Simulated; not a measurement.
# Timings for C3H2SZn: HF and r²SCAN

C3H2SZn has 7 atoms, and is taken here as neutral and with spin multiplicity 1. A run at the r²SCAN-D4/def2-SVP level (101 basis functions) needed 3.3 s, on 2 threads of an Intel Xeon at 2.5 GHz (Skylake/Cascade Lake). Every run below took under ten seconds.

Neighbour distances: Zn–C 2.28 Å, C–S 1.59 Å, C–C 1.25 to 1.35 Å, C–H 1.09 Å. Single points, run with an electronic-structure code. Hardware for each run: 2 threads of an Intel Xeon at 2.5 GHz (Skylake/Cascade Lake).
- r²SCAN-D4 (def2-SVP, 101 functions; no search from other starts): 3.3 s; energy −2292.43092 hartree, HOMO–LUMO gap 1.12 eV
- HF (STO-3G, 44 functions): 5.7 s; energy −2263.59518 hartree

No ratio is drawn from the two times, since the runs differ in settings.

The r²SCAN-D4/def2-SVP run was launched with `dft run input.yaml --threads 2 --pin off --max-ram 4350MiB --events-out events.jsonl --progress --plain --runs-dir runs`.

Times are wall-clock times, each measured once on a host shared with other jobs, which makes it rough. The program was a development build of December 2026, and later builds may differ in speed. Unless noted, its times include a search for a lower state from other starts. Results belong to these settings; their convergence is not shown here.
